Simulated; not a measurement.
CH6O3SZr: results and run times by method

CH6O3SZr has 12 atoms, and is taken here as neutral and with spin multiplicity 1. A run at the r²SCAN-D4/def2-SVP level (135 basis functions) took 4.2 s, on 2 threads of an Arm Neoverse V1.

Neighbour distances include: Zr–S 2.44 Å, Zr–O 1.87 to 1.89 Å, Zr–C 2.98 Å, C–S 1.86 Å. Single points, run with an electronic-structure code. Each run used 2 threads of an Arm Neoverse V1.

Method     Basis                     Energy (hartree)  HOMO–LUMO gap (eV)  Wall time  Notes
r²SCAN-D4  def2-SVP (135 functions)  −712.39446        4.65                4.2 s      no search from other starts; core potential
HF         STO-3G (62 functions)     −4159.11720       –                   0.70 s

No cost ratio is given, since the runs differ in settings.

The r²SCAN-D4/def2-SVP run was launched with:
    dft run input.yaml --threads 2 --pin off --max-ram 6090MiB --events-out events.jsonl --progress --plain --runs-dir runs

Each time is the wall time of a single run on a shared host, where other jobs can slow it. The times of the program are those of a development build of December 2026. Unless noted, its times include a search for a lower state from other starts. Results belong to these settings; their convergence is not shown here.
